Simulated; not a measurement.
# Timings for Hg9Cd7Te16: PBEsol and HSE06

The system is an interface cell of composition Hg9Cd7Te16. A run at the HSE06 level (32 atoms, 4×4×1 k mesh) needed 1.7 min, on one NVIDIA H100 GPU and 4 threads of an AMD EPYC 7R13 (Zen 3). Every run below took under five minutes.

Cell: 32 atoms, edges of 4.603, 4.603 and 51.890 Å, angles of 90°. Single point with forces, populations and analysis of states, run with an electronic-structure code. Settings: plane waves to 420 eV with PAW; a 4×4×1 k mesh; no spin polarisation. HSE06 took 1.7 min on one NVIDIA H100 GPU and 4 threads of an AMD EPYC 7R13 (Zen 3). Result: gap 0.37 eV, largest force 0.025 eV/Å.

Another structure of this composition, at the start: 32 atoms, edges of 4.603, 4.603 and 51.953 Å, angles of 90°. Relaxation of the atoms and part of the cell, run with an electronic-structure code. Further output: populations. Settings: plane waves to 420 eV with PAW; a 6×6×1 k mesh; no spin polarisation. PBEsol took 16 s on one NVIDIA H100 GPU and 4 threads of an AMD EPYC 7R13 (Zen 3). Result: no gap.

The HSE06 run was launched with `dft run in.yaml --threads 4 --pin off --max-ram 58900MiB --runs-dir r --events-out ev --progress --plain --backend cuda --devices 0, --max-vram 37GiB`.

Times are wall-clock times, each measured once on a shared host, where other jobs can slow it. Other jobs may have used the GPU too. The program was a development build of December 2026, and later builds may differ in speed. Gaps lie between the cell's highest filled and lowest empty level on the k mesh. The results hold for the settings shown, and need not be converged.
